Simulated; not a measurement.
C8Hf at 8 levels of theory: results, times and hardware

C8Hf has 9 atoms, and is taken here with a charge of −1 and with spin multiplicity 2. A run at the RPA@PBE/def2-TZVPD level (339 basis functions) took 56 s, on 4 threads of an Arm Neoverse N1, building on an earlier run.

Neighbour distances: Hf–C 2.23 to 3.01 Å, C–C 1.27 to 1.43 Å. Single points, run with an electronic-structure code. Settings: def2-TZVPD (339 functions); unrestricted; no search from other starts; core potential; started from an earlier run. Each run used 4 threads of an Arm Neoverse N1.

Method     Energy (hartree)  Correlation energy (hartree)  Wall time  Notes
BLYP-D4    −352.63826        –                             23 s
PBE-D4     −352.38596        –                             24 s       also forces
r²SCAN-D4  −352.57906        –                             99 s
HSE06-D4   −352.32285        –                             2.2 min
LC-ωPBE    −352.43246        –                             85 s
PBE0-D4    −352.33928        –                             2.2 min
MP2        −351.67958        −1.45362                      83 s       8 frozen orbitals
RPA@PBE    −352.37427        −2.26176                      56 s       8 frozen orbitals

No ratio to PBE-D4 is drawn for the higher levels, since the runs differ in settings. ⟨S²⟩ of the unrestricted determinant reaches 1.65, against 0.75 for a pure spin state.

The RPA@PBE run was launched with:
    dft run in.yaml --threads 4 --pin off --events-out ev --progress --plain --max-ram 4787MiB

Each time is the wall time of a single run on a host shared with other jobs, which makes it rough. The times of the program are those of a development build of December 2026. Results belong to these settings; their convergence is not shown here.
